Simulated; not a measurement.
# What r²SCAN and CCSD(T) cost for C2H3NSn

C2H3NSn (SMILES C[C]1=[Sn]=[N]1) has 7 atoms, and is taken here as neutral and with spin multiplicity 1. A run at the CCSD(T)/def2-TZVP level (161 basis functions) finished in 55 s, on 2 threads of an Arm Neoverse V1.

Neighbour distances include: Sn–N 2.21 Å, Sn–C 2.16 Å, C–N 1.26 Å, C–C 1.49 Å. Single points, run with an electronic-structure code. Settings: core potential. Each one ran with 2 threads of an Arm Neoverse V1.

| Method | Basis | Energy (hartree) | Correlation energy (hartree) | HOMO–LUMO gap (eV) | Dipole (D) | Wall time | Notes |
| --- | --- | --- | --- | --- | --- | --- | --- |
| PBE0 | def2-TZVPD (194 functions) | −346.92420 | – | 2.82 | 2.41 | 5.7 s | also forces |
| CCSD(T) | def2-TZVP (161 functions) | −346.15177 | −0.87409 | – | – | 55 s | 7 frozen orbitals |

No cost ratio is given, since the runs differ in settings.

Another geometry was used too. Neighbour distances include: Sn–N 2.15 Å, Sn–C 2.14 Å, C–N 1.27 Å, C–C 1.48 Å. Single point, computed with an electronic-structure code. Settings: def2-SVP (83 functions); no search from other starts; core potential. r²SCAN-D4 took 1.3 s on 2 threads of an Arm Neoverse V1. Result: energy −346.91974 hartree.

The CCSD(T)/def2-TZVP run was launched with `dft run input.yaml --threads 2 --pin off --max-ram 4350MiB --events-out events.jsonl --progress --plain --runs-dir runs`.

Each time is the wall time of a single run on a host shared with other jobs, which makes it rough. The times of the program are those of a development build of December 2026. Unless noted, its times include a search for a lower state from other starts. Results belong to these settings; their convergence is not shown here.
